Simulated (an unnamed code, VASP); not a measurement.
How long does r²SCAN take for NaAg2H3?

The system is a crystal of composition NaAg2H3. A relaxation of cell and atoms at the r²SCAN+rVV10 level (6 atoms, 12×12×4 k mesh) took 34 s in the unnamed code, on 2 threads of an AMD EPYC 7R13 (Zen 3).

Starting cell: 6 atoms, space group P-3m1, edges of 3.121, 3.121 and 7.716 Å, angles of 90°, 90° and 120°, 10.85 Å³ per atom. Relaxation of cell and atoms, computed with the unnamed code. Settings: plane waves to 500 eV with PAW; a 12×12×4 k mesh; no spin polarisation. r²SCAN+rVV10 took 34 s on 2 threads of an AMD EPYC 7R13 (Zen 3). Result: relaxed volume 11.04 Å³/atom, gap 1.41 eV.

The cell is the same as at the start above. Single point with forces and stress, computed with VASP 6.6.1. Settings: plane waves to 500 eV with PAW (Ag, H, Na_pv); a 9×9×4 k mesh; no spin polarisation; PBEsol. Result: gap 1.16 eV, pressure −0.1 GPa, largest force 0.006 eV/Å.

The r²SCAN+rVV10 run was launched with:
    dft run input.yaml --threads 2 --pin off --max-ram 29491MiB --backend cpu --events-out ev --progress --plain --runs-dir out

Times are wall-clock times, each measured once on a host shared with other jobs, which makes it rough. The unnamed code was a development build of December 2026, and later builds may differ in speed. Gaps are read on the k mesh, which can miss the band edges. Results belong to these settings; their convergence is not shown here.
